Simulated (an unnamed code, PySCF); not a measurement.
# How long does CCSD(T) take for C3H10BN?

C3H10BN (SMILES CC(C)BN) has 15 atoms, and is taken here as neutral and with spin multiplicity 1. A run at the CCSD(T)/def2-TZVPP level (295 basis functions) needed 14 min in the unnamed code, on 4 threads of an Arm Neoverse V1.

Neighbour distances include: C–C 1.53 Å, B–N 1.39 Å, B–C 1.58 Å, N–H 1.01 Å. Single points, run with the unnamed code. Each run used 4 threads of an Arm Neoverse V1.

| Method | Basis | Energy (hartree) | Correlation energy (hartree) | HOMO–LUMO gap (eV) | Dipole (D) | Wall time | Notes |
| --- | --- | --- | --- | --- | --- | --- | --- |
| BLYP-D4 | def2-TZVPP (295 functions) | −199.97434 | – | 6.34 | – | 2.6 s |  |
| revPBE-D4 | def2-TZVPP (295 functions) | −200.03094 | – | 6.35 | – | 2.6 s |  |
| B97M-V | def2-TZVPP (295 functions) | −200.07088 | – | 6.96 | – | 10 s |  |
| r²SCAN-D4 | def2-TZVPP (295 functions) | −199.94013 | – | 6.91 | 1.76 | 6.0 s | also forces |
| HSE06-D4 | def2-TZVPP (295 functions) | −199.80874 | – | 7.82 | – | 3.6 s |  |
| PBE0-D4 | def2-TZVPP (295 functions) | −199.82213 | – | 8.61 | – | 3.3 s |  |
| r²SCANh-D4 | def2-TZVPP (295 functions) | −199.93403 | – | 7.75 | – | 5.5 s |  |
| B2PLYP | def2-TZVPP (295 functions) | −199.87654 | – | – | – | 7.0 s | 5 frozen orbitals |
| MP2 | def2-QZVPP (585 functions) | −199.60008 | −0.90490 | – | – | 37 s | 5 frozen orbitals |
| RPA@PBE | def2-TZVPP (295 functions) | −200.07648 | −1.43701 | – | – | 7.0 s | 5 frozen orbitals |
| CCSD(T) | def2-TZVPP (295 functions) | −199.62380 | −0.93830 | – | – | 14 min | 5 frozen orbitals |

On like hardware and at like settings, B2PLYP/def2-TZVPP took about 2.7 times as long as BLYP-D4/def2-TZVPP, RPA@PBE/def2-TZVPP about 2.7 times and CCSD(T)/def2-TZVPP about 330 times. No ratio to BLYP-D4/def2-TZVPP is drawn for r²SCAN-D4/def2-TZVPP or MP2/def2-QZVPP, since the runs differ in settings.

Neighbour distances include: C–C 1.53 Å, B–N 1.39 Å, B–C 1.58 Å, N–H 1.01 Å. NMR calculations, computed with PySCF 2.14.0 (with in-house routines). Settings: pcSseg-1 (135 functions); density fitting. Each one ran with 1 thread of an Arm Neoverse V1.

| Method | Mean C shielding (ppm) | Mean H shielding (ppm) | HOMO–LUMO gap (eV) |
| --- | --- | --- | --- |
| PBE | 157.3 | 29.32 | 6.35 |
| B3LYP | 156.9 | 29.57 | 8.30 |

The CCSD(T)/def2-TZVPP run was launched with `dft run in.yaml --threads 4 --pin off --events-out ev --progress --plain --max-ram 10444MiB`.

Times are wall-clock times, each measured once on a host shared with other jobs, which makes it rough. The unnamed code was a development build of December 2026, and later builds may differ in speed. Unless noted, its times include a search for a lower state from other starts. Results belong to these settings; their convergence is not shown here.
